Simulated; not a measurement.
# How long does r²SCAN take for LiAu5?

The system is a crystal of composition LiAu5. A relaxation of cell and atoms at the r²SCAN level (6 atoms, 6×6×8 k mesh) needed 2.7 min, on 1 thread of an Arm Neoverse N1. Every run below took under five minutes.

Starting cell: 6 atoms, space group P6/mmm, edges of 5.499, 5.499 and 4.598 Å, angles of 90°, 90° and 120°, 20.07 Å³ per atom. Relaxation of cell and atoms, run with an electronic-structure code. Further output: fields on a grid. Settings: plane waves to 500 eV with PAW; a 6×6×8 k mesh; no spin polarisation. r²SCAN took 2.7 min on 1 thread of an Arm Neoverse N1. Result: relaxed volume 20.09 Å³/atom, no gap.

Starting cell: 6 atoms, space group P6/mmm, edges of 5.453, 5.453 and 4.561 Å, angles of 90°, 90° and 120°, 19.57 Å³ per atom. Relaxation of cell and atoms, computed with an electronic-structure code. Settings: plane waves to 420 eV with PAW; a 12×12×8 k mesh; no spin polarisation. PBEsol took 2.2 min on 1 thread of an Arm Neoverse V1. Result: relaxed volume 19.60 Å³/atom, no gap.

The r²SCAN run was launched with `dft run input.yaml --threads 1 --pin off --max-ram 2560MiB --backend cpu --events-out ev --progress --plain --runs-dir out`.

Each time is the wall time of a single run on a shared host, where other jobs can slow it. The times of the program are those of a development build of December 2026. Results belong to these settings; their convergence is not shown here.
